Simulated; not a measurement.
# The cost of calculations on CH3BClFOSi

CH3BClFOSi (SMILES FB1OC[SiH]1Cl) has 9 atoms, and is taken here as neutral and with spin multiplicity 1. A run at the CCSD(T)/def2-TZVPP level (250 basis functions) took 2.9 min, on 4 threads of an Arm Neoverse V1. Every run below took under five minutes.

Neighbour distances include: Si–Cl 2.05 Å, Si–C 1.91 Å, B–Si 2.01 Å, B–F 1.31 Å. Single points, run with an electronic-structure code. Each run used 4 threads of an Arm Neoverse V1.

| Method | Basis | Energy (hartree) | Correlation energy (hartree) | HOMO–LUMO gap (eV) | Dipole (D) | Wall time | Notes |
| --- | --- | --- | --- | --- | --- | --- | --- |
| PBE-D4 | def2-TZVPP (250 functions) | −989.17447 | – | 4.71 | 1.73 | 2.6 s | also forces |
| r²SCAN-D4 | def2-TZVPP (250 functions) | −989.59702 | – | 5.23 | 1.80 | 4.9 s | also forces |
| PBE0-D4 | def2-TZVPP (250 functions) | −989.24593 | – | 6.94 | – | 3.4 s |  |
| ωB97M-V | def2-TZVPP (250 functions) | −989.65699 | – | 11.08 | 1.87 | 12 s | also forces |
| ωB97X-V | def2-TZVPP (250 functions) | −989.57908 | – | 11.49 | – | 8.5 s |  |
| B2PLYP | def2-TZVPP (250 functions) | −989.35834 | – | – | – | 5.5 s | 14 frozen orbitals |
| MP2 | def2-QZVPP (458 functions) | −988.44093 | −1.12726 | – | – | 21 s | 14 frozen orbitals |
| CCSD(T) | def2-TZVPP (250 functions) | −988.40247 | −1.12120 | – | – | 2.9 min | 14 frozen orbitals |

With matching settings and hardware, r²SCAN-D4/def2-TZVPP took about 1.9 times as long as PBE-D4/def2-TZVPP, and ωB97M-V/def2-TZVPP about 4.6 times. No ratio to PBE-D4/def2-TZVPP is drawn for the other higher levels, since the runs differ in settings.

The CCSD(T)/def2-TZVPP run was launched with `dft run in.yaml --threads 4 --pin off --events-out ev --progress --plain --max-ram 10444MiB`.

Times are wall-clock times, each measured once on a host shared with other jobs, which makes it rough. The times of the program are those of a development build of December 2026. Unless noted, its times include a search for a lower state from other starts. The results hold for the settings shown, and need not be converged.
